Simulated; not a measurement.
ZnSiP2: results and run times by method

The system is a crystal of composition ZnSiP2. A run at the HSE06 level (4 atoms, 6×6×4 k mesh) finished in 2.7 min, on 4 threads of an AMD EPYC 9R45 (Zen 5).

Cell: 4 atoms, space group P3m1, edges of 3.762, 3.762 and 6.240 Å, angles of 90°, 90° and 120°, 19.12 Å³ per atom. Single points with bands on a path, computed with an electronic-structure code. Settings: no spin polarisation.

Method  Basis        k mesh   Gap (eV)  Pressure (GPa)  Largest force (eV/Å)  Wall time  Hardware                          Notes
PBE     PAW, 420 eV  12×12×4  none      1.9             0.152                 8.3 s      2 threads, Arm Neoverse V1        also forces and stress
r²SCAN  PAW, 500 eV  12×12×4  none      0.0             0.003                 16 s       2 threads, Arm Neoverse V1        also forces and stress
HSE06   PAW, 420 eV  6×6×4    0.21      –               –                     2.7 min    4 threads, AMD EPYC 9R45 (Zen 5)  also Wannier functions

No ratio to PBE is drawn for r²SCAN or HSE06, since the runs differ in hardware or settings.

Starting cell: 8 atoms, space group P3m1, edges of 3.755, 3.755 and 12.356 Å, angles of 90°, 90° and 120°, 18.86 Å³ per atom. Relaxation of cell and atoms, computed with an electronic-structure code. Settings: plane waves to 500 eV with PAW; a 12×12×2 k mesh; no spin polarisation. r²SCAN+rVV10 took 53 s on 4 threads of an Arm Neoverse V2. Result: relaxed volume 18.95 Å³/atom, no gap.

The HSE06 run was launched with:
    dft run input.yaml --threads 4 --pin off --max-ram 3686MiB --backend cpu --events-out ev --progress --plain --runs-dir out

Times are wall-clock times, each measured once on a shared host, where other jobs can slow it. The program was a development build of December 2026, and later builds may differ in speed. Gaps are read on the k mesh, which can miss the band edges. The results hold for the settings shown, and need not be converged.
